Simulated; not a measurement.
# The cost of calculations on C2H5AlBNO

C2H5AlBNO (SMILES C=[N][Al]1[O][B]1C) has 11 atoms, and is taken here as neutral and with spin multiplicity 3, which need not be its ground state. A run at the RPA@HF/def2-mTZVP level (137 basis functions) finished in 11 s, on 4 threads of an Arm Neoverse V2. Every run below took under five minutes.

Neighbour distances include: Al–O 1.83 Å, Al–N 1.74 Å, Al–B 2.03 Å, C–N 1.24 Å. Single points with forces, computed with an electronic-structure code. Each run used 4 threads of an Arm Neoverse V2.
- r²SCAN0-D3(BJ)-ATM (pcseg-2, 254 functions; restricted open-shell): 2.7 min; energy −476.33948 hartree, dipole 1.72 D
- PBE0-DH (def2-SVPD, 167 functions; 10 frozen orbitals; unrestricted): 32 s; energy −475.75761 hartree

No ratio is drawn from the two times, since the runs differ in settings.

Another geometry was used too. Neighbour distances include: Al–O 1.98 Å, Al–N 1.56 Å, Al–B 2.40 Å, C–N 1.10 Å. The geometry need not be a minimum. Single point, run with an electronic-structure code. Settings: def2-mTZVP (137 functions); unrestricted; density fitting. RPA@HF (10 frozen orbitals) took 11 s on 4 threads of an Arm Neoverse V2. Result: energy −475.17385 hartree, correlation energy −0.82070 hartree.

The RPA@HF/def2-mTZVP run was launched with `dft run in.yaml --threads 4 --pin off --events-out ev --progress --plain --max-ram 10444MiB`.

Times are wall-clock times, each measured once on a shared host, where other jobs can slow it. The program was a development build of December 2026, and later builds may differ in speed. Unless noted, its times include a search for a lower state from other starts. The results hold for the settings shown, and need not be converged.
